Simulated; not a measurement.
# What HF and PBE0 cost for GeSiH5Cl3

GeSiH5Cl3 has 10 atoms, and is taken here as neutral and with spin multiplicity 1. A geometry optimisation at the PBE0-D4/def2-SVP level (129 basis functions) took 21 s, on 4 threads of an Arm Neoverse V2.

Neighbour distances at the start: Ge–Cl 2.14 to 2.15 Å, Ge–H 1.54 Å, Si–H 1.47 to 1.50 Å. No bond of normal length joins GeHCl3 and SiH4, which come within 1.87 Å. Geometry optimisation, computed with an electronic-structure code. Settings: def2-SVP (129 functions). PBE0-D4 took 21 s on 4 threads of an Arm Neoverse V2. Result: energy −3748.58716 hartree, dipole 1.38 D.

Neighbour distances at the start: Ge–Cl 2.14 Å, Ge–H 1.53 Å, Si–H 1.46 to 1.48 Å. No bond of normal length joins GeHCl3 and SiH4, which come within 1.88 Å. Geometry optimisation, run with an electronic-structure code. Settings: def2-SVP (129 functions). HF took 34 s on 2 threads of an Arm Neoverse V1. Result: energy −3745.03821 hartree, dipole 1.63 D.

The PBE0-D4 run was launched with `dft run input.yaml --threads 4 --pin off --max-ram 5120MiB --backend cpu --events-out ev --progress --plain --runs-dir out`.

Times are wall-clock times, each measured once on a shared host, where other jobs can slow it. The program was a development build of December 2026, and later builds may differ in speed. Unless noted, its times include a search for a lower state from other starts. The results hold for the settings shown, and need not be converged.
